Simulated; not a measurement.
# How long does HSE06 take for Mg32BeS32?

The system is a supercell of composition Mg32BeS32 with a charge of −1 per cell. A run at the HSE06 level (65 atoms, 1×1×1 shifted k mesh) took 25 s, on one NVIDIA GB200 GPU and 8 threads of an Arm Neoverse V2.

Cell: 65 atoms, edges of 10.364 Å, angles of 90°, 17.13 Å³ per atom. Single point with forces, populations and analysis of states, computed with an electronic-structure code. Settings: plane waves to 420 eV with PAW; a 1×1×1 shifted k mesh; spin-polarised; symmetry off. HSE06 took 25 s on one NVIDIA GB200 GPU and 8 threads of an Arm Neoverse V2. Result: largest force 0.066 eV/Å.

At one k point in this cell, the results of HSE06 may be off.

Starting cell: 65 atoms, edges of 10.364 Å, angles of 90°, 17.13 Å³ per atom. Its atoms' positions may differ from those above. Relaxation of the atoms, run with an electronic-structure code. Further output: populations. Settings: plane waves to 420 eV with PAW; a 1×1×1 shifted k mesh; spin-polarised; symmetry off. PBEsol took 5.7 s on one NVIDIA GB200 GPU and 8 threads of an Arm Neoverse V2. Result: gap 0.12 eV, net moment 2.99 μB.

The HSE06 run was launched with `dft run in.yaml --threads 8 --pin off --max-ram 118750MiB --runs-dir r --events-out ev --progress --plain --backend cuda --devices 0, --max-vram 170GiB`.

Each time is the wall time of a single run on a host shared with other jobs, which makes it rough. Other jobs may have used the GPU too. The program was a development build of December 2026, and later builds may differ in speed. With spin, its times can include a search for a lower state. Gaps lie between the cell's highest filled and lowest empty level on the k mesh. The results hold for the settings shown, and need not be converged.
